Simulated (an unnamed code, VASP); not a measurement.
# How long does HSE06 take for AlB2P3?

The system is a crystal of composition AlB2P3. A run at the HSE06 level (6 atoms, 6×6×6 k mesh) needed 4.0 min in the unnamed code, on 4 threads of an Intel Xeon at 2.7 GHz.

Cell: 6 atoms, space group Imm2, edges of 5.953 Å, angles of 146.9°, 60.3° and 131.1°, 14.33 Å³ per atom. Single points with forces, stress and bands on a path, run with the unnamed code. Settings: no spin polarisation. Hardware for each run: 4 threads of an Intel Xeon at 2.7 GHz.
- PBE (plane waves to 420 eV with PAW; 10×10×10 mesh): 12 s; gap 0.50 eV, pressure 1.1 GPa, largest force 0.168 eV/Å
- r²SCAN (plane waves to 500 eV with PAW; 10×10×10 mesh): 20 s; gap 0.75 eV, pressure 0.0 GPa, largest force 0.002 eV/Å
- HSE06 (plane waves to 420 eV with PAW; 6×6×6 mesh): 4.0 min; gap 1.16 eV, pressure −1.0 GPa, largest force 0.080 eV/Å
- PBE0 (plane waves to 420 eV with PAW; 6×6×6 mesh): 3.5 min; gap 1.84 eV, pressure −1.1 GPa, largest force 0.072 eV/Å

No ratio to PBE is drawn for r²SCAN, HSE06 or PBE0, since the runs differ in settings.

Starting cell: 6 atoms, space group Imm2, edges of 5.968 Å, angles of 147°, 60.3° and 131°, 14.44 Å³ per atom. Relaxation of cell and atoms, run with VASP 6.6.1. Settings: plane waves to 550 eV with PAW (Al, B, P); an 8×8×8 k mesh; no spin polarisation. r²SCAN result: relaxed volume 14.28 Å³/atom, gap 0.75 eV.

The HSE06 run was launched with `dft run input.yaml --threads 4 --pin off --max-ram 6451MiB --backend cpu --events-out ev --progress --plain --runs-dir out`.

Each time is the wall time of a single run on a host shared with other jobs, which makes it rough. The times of the unnamed code are those of a development build of December 2026. Gaps are read on the k mesh, which can miss the band edges. The results hold for the settings shown, and need not be converged.
